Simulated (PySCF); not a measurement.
# Si3H8SO at 4 levels of theory: results, times and hardware

Si3H8SO (SMILES [SiH3]O[SiH2][SiH2]S) has 13 atoms, and is taken here as neutral and with spin multiplicity 1. An NMR calculation at the B3LYP/pcSseg-1 level (153 basis functions) took 13 s in PySCF, on 1 thread of an Arm Neoverse V1. Every run below took under a minute.

Neighbour distances include: Si–S 2.16 Å, Si–Si 2.34 Å, Si–O 1.66 Å, S–H 1.35 Å. NMR calculations, computed with PySCF 2.14.0 (with in-house routines). Settings: pcSseg-1 (153 functions); density fitting.

| Method | Mean H shielding (ppm) | HOMO–LUMO gap (eV) | Wall time | Hardware |
| --- | --- | --- | --- | --- |
| LDA | 26.20 | 4.33 | 16 s | 1 thread, Arm Neoverse V1 |
| PBE | 26.80 | 4.50 | 19 s | 1 thread, Arm Neoverse V1 |
| B3LYP | 27.24 | 6.13 | 13 s | 1 thread, Arm Neoverse V1 |
| PBE0 | 27.01 | 6.51 | 25 s | 1 thread, Arm Neoverse N1 |

With matching settings and hardware, B3LYP took about 0.69 times as long as PBE. A ratio under one can come from fewer iterations or a quieter host. No ratio to PBE is drawn for PBE0, since the runs differ in hardware.

Each time is the wall time of a single run on a shared host, where other jobs can slow it. Results belong to these settings; their convergence is not shown here.
